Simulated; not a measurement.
# Sn4Cl4 at 3 levels of theory: results, times and hardware

Sn4Cl4 has 8 atoms, and is taken here with a charge of +1 and with spin multiplicity 2. A run at the PBE0-D4/def2-SVP level (176 basis functions) needed 32 s, on 4 threads of an Arm Neoverse N1. Every run below took under a minute.

Neighbour distances: Sn–Sn 3.05 to 3.35 Å, Sn–Cl 2.59 to 2.94 Å. Single points, run with an electronic-structure code. Settings: def2-SVP (176 functions); unrestricted; no search from other starts; core potential. Each one ran with 4 threads of an Arm Neoverse N1.

| Method | Energy (hartree) | Wall time | Notes |
| --- | --- | --- | --- |
| BLYP-D4 | −2697.31349 | 13 s | started from an earlier run |
| PBE-D4 | −2696.75835 | 13 s | started from an earlier run |
| PBE0-D4 | −2696.91462 | 32 s |  |

No ratio to PBE-D4 is drawn for PBE0-D4, since the runs differ in settings.

The PBE0-D4 run was launched with `dft run in.yaml --threads 4 --pin off --events-out ev --progress --plain --max-ram 4787MiB`.

Times are wall-clock times, each measured once on a host shared with other jobs, which makes it rough. The program was a development build of December 2026, and later builds may differ in speed. Results belong to these settings; their convergence is not shown here.
